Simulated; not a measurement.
# What PBE and r²SCAN cost for GdGa2

The system is a periodic cell of composition GdGa2. A run at the r²SCAN level (24 atoms, 3×3×3 k mesh) needed 92 s, on 8 threads of an Intel Xeon Platinum 8259CL (Cascade Lake). Every run below took under five minutes.

Cell: 24 atoms, space group P6/mmm, edges of 8.385, 8.385 and 8.386 Å, angles of 90°, 90° and 120°, 21.27 Å³ per atom. Single point with forces, stress and populations, computed with an electronic-structure code. Settings: plane waves to 500 eV with PAW; a 3×3×3 k mesh; spin-polarised. r²SCAN took 92 s on 8 threads of an Intel Xeon Platinum 8259CL (Cascade Lake). Result: no gap, pressure 0.0 GPa, net moment 58.82 μB.

Another cell: 24 atoms, space group P6/mmm, edges of 8.353, 8.481 and 8.481 Å, angles of 120°, 90° and 90°, 21.68 Å³ per atom. Single point with forces, stress and populations, computed with an electronic-structure code. Settings: plane waves to 420 eV with PAW; a 3×3×3 k mesh; spin-polarised. PBE took 16 s on 8 threads of an Intel Xeon 6975P-C (Granite Rapids). Result: no gap, pressure 0.0 GPa, net moment 56.36 μB.

The r²SCAN run was launched with `dft run input.yaml --threads 8 --pin off --max-ram 14336MiB --backend cpu --events-out ev --progress --plain --runs-dir out`.

Each time is the wall time of a single run on a host shared with other jobs, which makes it rough. The times of the program are those of a development build of December 2026. Some runs may not have reached the lowest state. Results belong to these settings; their convergence is not shown here.
